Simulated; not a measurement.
# Timings for CHF2GaO: HF and r²SCAN

CHF2GaO has 6 atoms, and is taken here as neutral and with spin multiplicity 1. A run at the r²SCAN-D4/def2-SVP level (93 basis functions) needed 1.6 s, on 2 threads of an Arm Neoverse V1. Every run below took under ten seconds.

Neighbour distances: Ga–F 1.74 Å, Ga–O 2.23 Å, C–O 1.12 Å, Ga–H 1.49 Å. Single points, computed with an electronic-structure code. Hardware for each run: 2 threads of an Arm Neoverse V1.
- r²SCAN-D4 (def2-SVP, 93 functions; no search from other starts): 1.6 s; energy −2237.88286 hartree
- HF (STO-3G, 39 functions): 0.20 s; energy −2208.77261 hartree

No cost ratio is given, since the runs differ in settings.

The r²SCAN-D4/def2-SVP run was launched with `dft run input.yaml --threads 2 --pin off --max-ram 4350MiB --events-out events.jsonl --progress --plain --runs-dir runs`.

Each time is the wall time of a single run on a shared host, where other jobs can slow it. The times of the program are those of a development build of December 2026. Unless noted, its times include a search for a lower state from other starts. Results belong to these settings; their convergence is not shown here.
